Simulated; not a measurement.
# SiH2Se2: results and run times by method

SiH2Se2 (SMILES [SiH2]1[Se][Se]1) has 5 atoms, and is taken here as neutral and with spin multiplicity 3, which need not be its ground state. A run at the CCSD(T)/def2-SVP level (92 basis functions) finished in 1.9 min, on 1 thread of an Arm Neoverse V1. Every run below took under five minutes.

Neighbour distances: Se–Se 2.42 Å, Si–Se 2.24 Å, Si–H 1.48 Å. Single points, run with an electronic-structure code. Settings: def2-SVP (92 functions); unrestricted. Hardware for each run: 1 thread of an Arm Neoverse V1.

| Method | Energy (hartree) | Correlation energy (hartree) | Wall time | Notes |
| --- | --- | --- | --- | --- |
| PBE | −5092.22591 | – | 13 s |  |
| SVWN5 | −5085.11141 | – | 7.2 s |  |
| r²SCAN | −5093.06123 | – | 37 s |  |
| HF | −5089.06597 | – | 13 s |  |
| HSE06 | −5092.40548 | – | 19 s |  |
| PBE0 | −5092.40497 | – | 19 s |  |
| ωB97M-V | −5092.79482 | – | 3.0 min |  |
| PBE-QIDH | −5091.63994 | – | 28 s | 23 frozen orbitals |
| MP2 | −5089.61626 | −0.55029 | 12 s | 23 frozen orbitals |
| RPA@PBE | −5089.86745 | −0.84166 | 23 s | 23 frozen orbitals |
| CCSD(T) | −5089.65088 | −0.58491 | 1.9 min | 23 frozen orbitals |

No ratio to PBE is drawn for the higher levels, because of different settings or searches for a lower state. MP2 gives 94 % of the correlation energy of CCSD(T).

The CCSD(T) run was launched with `dft run job.yaml --threads 1 --pin off --max-ram 2610MiB --events-out events.jsonl --progress --plain --runs-dir runs`.

Each time is the wall time of a single run on a host shared with other jobs, which makes it rough. The program was a development build of December 2026, and later builds may differ in speed. Unless noted, its times include a search for a lower state from other starts. Results belong to these settings; their convergence is not shown here.
